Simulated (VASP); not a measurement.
# Timings for HgZn: revPBE and r²SCAN

The system is a periodic cell of composition HgZn. A run at the r²SCAN level (4 atoms, 5×5×3 shifted k mesh) took 4.1 min in VASP, with 1 MPI rank on an Intel Xeon Platinum 8559C (Emerald Rapids).

Cell: 4 atoms, edges of 3.998, 4.081 and 6.039 Å, angles of 88.9°, 88.5° and 60.9°, 21.52 Å³ per atom. Single points with forces and stress, run with VASP 6.6.1. Settings: plane waves to 520 eV with PAW (Hg, Zn); a 5×5×3 shifted k mesh; no spin polarisation. Hardware for each run: 1 MPI rank on an Intel Xeon Platinum 8559C (Emerald Rapids).

| Method | Gap (eV) | Pressure (GPa) | Largest force (eV/Å) | Wall time | Notes |
| --- | --- | --- | --- | --- | --- |
| revPBE | none | 23.6 | 2.031 | 69 s |  |
| r²SCAN | none | 18.7 | 1.926 | 4.1 min | also fields on a grid |

No ratio is drawn from the two times, since the runs differ in settings. The forces show that the atoms are well away from equilibrium. The time of r²SCAN includes a first step with PBE, which took 54 s.

Each step of the r²SCAN run was launched with `mpirun -np 1 vasp_std > vasp.out`.

Each time is the wall time of a single run on a shared host, where other jobs can slow it. The results hold for the settings shown, and need not be converged.
